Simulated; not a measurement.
CHGeO at 11 levels of theory: results, times and hardware

CHGeO has 4 atoms, and is taken here as neutral and with spin multiplicity 4, which need not be its ground state. A run at the CCSDT(Q)/cc-pVTZ level (117 basis functions) took 1.7 min, on one NVIDIA H100 GPU and 2 threads of an AMD EPYC 7R13 (Zen 3). Every run below took under five minutes.

Neighbour distances: Ge–O 1.79 Å, Ge–C 1.97 Å, O–H 0.96 Å. Single points, computed with an electronic-structure code. Settings: unrestricted.

Method    Basis                    Energy (hartree)  Correlation energy (hartree)  Dipole (D)  Wall time  Hardware                                            Notes
PBE       cc-pVTZ (117 functions)  −2190.39439       –                             –           3.5 s      1 × NVIDIA H100 + 2 threads, AMD EPYC 7R13 (Zen 3)
r²SCAN    cc-pVTZ (117 functions)  −2190.77214       –                             2.76        4.7 s      1 × NVIDIA H100 + 2 threads, AMD EPYC 7R13 (Zen 3)  also forces
HF        cc-pVTZ (117 functions)  −2188.63826       –                             –           6.0 s      1 thread, AMD EPYC 7R13 (Zen 3)
B3LYP     cc-pVTZ (117 functions)  −2190.88243       –                             –           4.3 s      1 × NVIDIA H100 + 2 threads, AMD EPYC 7R13 (Zen 3)
ωB97M-V   cc-pVTZ (117 functions)  −2190.68573       –                             2.96        10 s       1 × NVIDIA H100 + 2 threads, AMD EPYC 7R13 (Zen 3)  also forces
ωB97X-V   cc-pVTZ (117 functions)  −2190.59540       –                             –           8.0 s      1 × NVIDIA H100 + 2 threads, AMD EPYC 7R13 (Zen 3)
B2PLYP    cc-pVTZ (117 functions)  −2190.34286       –                             –           5.5 s      1 × NVIDIA H100 + 2 threads, AMD EPYC 7R13 (Zen 3)  16 frozen orbitals
MP2       def2-SVP (65 functions)  −2188.51530       −0.32070                      –           3.7 s      1 thread, Arm Neoverse N1                           16 frozen orbitals; no search from other starts; also forces
RPA@PBE   cc-pVTZ (117 functions)  −2189.29811       −0.72096                      –           7.5 s      1 × NVIDIA H100 + 2 threads, AMD EPYC 7R13 (Zen 3)  16 frozen orbitals
CCSD(T)   cc-pVTZ (117 functions)  −2189.09549       −0.45720                      –           7.5 s      1 × NVIDIA H100 + 2 threads, AMD EPYC 7R13 (Zen 3)  16 frozen orbitals; also forces
CCSDT(Q)  cc-pVTZ (117 functions)  −2189.09847       −0.46018                      –           1.7 min    1 × NVIDIA H100 + 2 threads, AMD EPYC 7R13 (Zen 3)  16 frozen orbitals

No ratio to PBE/cc-pVTZ is drawn for the higher levels, because of different hardware or settings or searches for a lower state. CCSDT(Q)/cc-pVTZ lies 2.98 millihartree below CCSD(T)/cc-pVTZ.

The CCSDT(Q)/cc-pVTZ run was launched with:
    dft run in.yaml --threads 2 --pin off --events-out ev --progress --plain --max-ram 15360MiB --backend cuda --devices 0, --max-vram 18GiB

Each time is the wall time of a single run on a host shared with other jobs, which makes it rough. Other jobs may have used the GPU too. The times of the program are those of a development build of December 2026. Unless noted, its times include a search for a lower state from other starts. Results belong to these settings; their convergence is not shown here.
